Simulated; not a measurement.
Timings for C6H6BOP: r²SCAN, CCSD(T) and more

C6H6BOP (SMILES [BH2-]1[O+]=Cc2ccpcc21) has 15 atoms, and is taken here as neutral and with spin multiplicity 1. A run at the CCSD(T)/def2-SVP level (160 basis functions) finished in 84 s, on 2 threads of an Arm Neoverse V2. Every run below took under five minutes.

Neighbour distances include: C–P 1.75 to 1.77 Å, C–O 1.28 Å, B–O 1.56 Å, C–C 1.39 to 1.43 Å. Single points, run with an electronic-structure code. Each one ran with 2 threads of an Arm Neoverse V2.

Method   Basis                       Energy (hartree)  Correlation energy (hartree)  Wall time  Notes
MP2      def2-TZVPP (374 functions)  −672.51308        −1.42174                      24 s       13 frozen orbitals
CCSD(T)  def2-SVP (160 functions)    −671.87532        −1.26971                      84 s       13 frozen orbitals

No cost ratio is given, since the runs differ in settings.

Another geometry was used too. Neighbour distances include: C–P 1.73 to 1.76 Å, C–O 1.26 Å, B–O 1.54 Å, C–C 1.37 to 1.42 Å. Single point, computed with an electronic-structure code. Settings: def2-SVP (160 functions); no search from other starts. r²SCAN-D4 took 4.2 s on 2 threads of an Arm Neoverse V2. Result: energy −673.10828 hartree, HOMO–LUMO gap 3.13 eV.

The CCSD(T)/def2-SVP run was launched with:
    dft run input.yaml --threads 2 --pin off --max-ram 5220MiB --events-out events.jsonl --progress --plain --runs-dir runs

Times are wall-clock times, each measured once on a shared host, where other jobs can slow it. The times of the program are those of a development build of December 2026. Unless noted, its times include a search for a lower state from other starts. Results belong to these settings; their convergence is not shown here.
